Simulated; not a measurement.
# C8H6F2: results and run times by method

C8H6F2 (SMILES C#C.Fc1ccccc1F) has 16 atoms, and is taken here as neutral and with spin multiplicity 1. A geometry optimisation at the PBE0-D4/def2-TZVP level (346 basis functions) needed 2.7 min, on 4 threads of an Intel Xeon Platinum 8488C (Sapphire Rapids).

Neighbour distances at the start: C–F 1.34 Å, C–C 1.22 to 1.41 Å, C–H 1.08 to 1.10 Å. No bond of normal length joins C2H2 and C6H4F2, which come within 2.76 Å. Geometry optimisations, run with an electronic-structure code.
- LDA (def2-SVP, 170 functions): 26 s on 4 threads of an Arm Neoverse V2; energy −503.55781 hartree, dipole 1.73 D
- HF (6-31G*, 162 functions): 4.1 min on 4 threads of an Arm Neoverse V2; energy −505.21731 hartree, dipole 2.84 D
- PBE0-D4 (def2-TZVP, 346 functions): 2.7 min on 4 threads of an Intel Xeon Platinum 8488C (Sapphire Rapids); energy −507.69607 hartree, dipole 2.16 D

No ratio to LDA/def2-SVP is drawn for PBE0-D4/def2-TZVP, since the runs differ in hardware and settings.

The PBE0-D4/def2-TZVP run was launched with `dft run input.yaml --threads 4 --pin off --max-ram 10240MiB --backend cpu --events-out ev --progress --plain --runs-dir out`.

Times are wall-clock times, each measured once on a host shared with other jobs, which makes it rough. The times of the program are those of a development build of December 2026. Unless noted, its times include a search for a lower state from other starts. Results belong to these settings; their convergence is not shown here.
